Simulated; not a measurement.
# What PBE and CCSDT(Q) cost for WSiH2

WSiH2 has 4 atoms, and is taken here with a charge of +1 and with spin multiplicity 8, which need not be its ground state. A run at the CCSDT(Q)/def2-SVP level (60 basis functions) took 49 s, on 1 thread of an Arm Neoverse V2. Every run below took under a minute.

Neighbour distances: W–Si 2.52 Å, Si–H 1.49 Å. Single points, computed with an electronic-structure code. Settings: def2-SVP (60 functions); core potential. Hardware for each run: 1 thread of an Arm Neoverse V2.

| Method | Energy (hartree) | Correlation energy (hartree) | Wall time | Notes |
| --- | --- | --- | --- | --- |
| PBE | −357.02673 | – | 9.0 s | unrestricted |
| r²SCAN | −357.17004 | – | 11 s | unrestricted; also forces |
| HF | −356.00673 | – | 0.75 s | unrestricted |
| B3LYP | −357.17856 | – | 2.7 s | unrestricted |
| HSE06 | −357.01360 | – | 6.0 s | unrestricted |
| r²SCAN0 | −357.11866 | – | 6.0 s | unrestricted |
| B2PLYP | −356.80453 | – | 3.0 s | 9 frozen orbitals; unrestricted |
| MP2 | −356.12670 | −0.12546 | 0.87 s | 9 frozen orbitals; restricted open-shell |
| RPA@PBE | −356.27481 | −0.29542 | 15 s | 9 frozen orbitals; unrestricted |
| SC-NEVPT2(11,11) | −356.12227 | – | 4.2 s | frozen core; restricted open-shell |
| CCSD(T) | −356.16355 | −0.15682 | 9.0 s | 9 frozen orbitals; unrestricted; also forces |
| CCSDT(Q) | −356.16459 | −0.15786 | 49 s | 9 frozen orbitals; unrestricted |

No ratio to PBE is drawn for the higher levels, because of different settings or searches for a lower state. CCSDT(Q) lies 1.04 millihartree below CCSD(T).

The CCSDT(Q) run was launched with `dft run in.yaml --threads 1 --pin off --events-out ev --progress --plain --max-ram 2393MiB`.

Each time is the wall time of a single run on a host shared with other jobs, which makes it rough. The program was a development build of December 2026, and later builds may differ in speed. Unless noted, its times include a search for a lower state from other starts. The results hold for the settings shown, and need not be converged.
